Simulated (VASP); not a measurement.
# What PBE and r²SCAN cost for RbBi

The system is a crystal of composition RbBi. A run at the r²SCAN level (2 atoms, 9×9×9 k mesh) needed 2.2 min in VASP, with 1 MPI rank on an Intel Xeon (Emerald Rapids). Every run below took under five minutes.

Cell: 2 atoms, space group Fm-3m, edges of 5.360 Å, angles of 60°, 54.44 Å³ per atom. Single point, computed with VASP 6.6.1. Settings: plane waves to 500 eV with PAW (Bi_d, Rb_sv); a 5×5×5 k mesh; no spin polarisation. PBE took 28 s with 1 MPI rank on an Intel Xeon Platinum 8481C (Sapphire Rapids). Result: no gap, pressure 0.0 GPa.

Another cell: 2 atoms, space group Fm-3m, edges of 4.874 Å, angles of 60°, 40.92 Å³ per atom. Single point with fields on a grid, computed with VASP 6.6.1. Settings: plane waves to 550 eV with PAW (Bi_d, Rb_sv); a 9×9×9 k mesh; no spin polarisation. r²SCAN took 2.2 min with 1 MPI rank on an Intel Xeon (Emerald Rapids). Result: no gap, pressure 4.5 GPa.

The time of r²SCAN includes a first step with PBE, which took 22 s.

Each step of the r²SCAN run was launched with `mpirun -np 1 vasp_std > vasp.out`.

Each time is the wall time of a single run on a host shared with other jobs, which makes it rough. The results hold for the settings shown, and need not be converged.
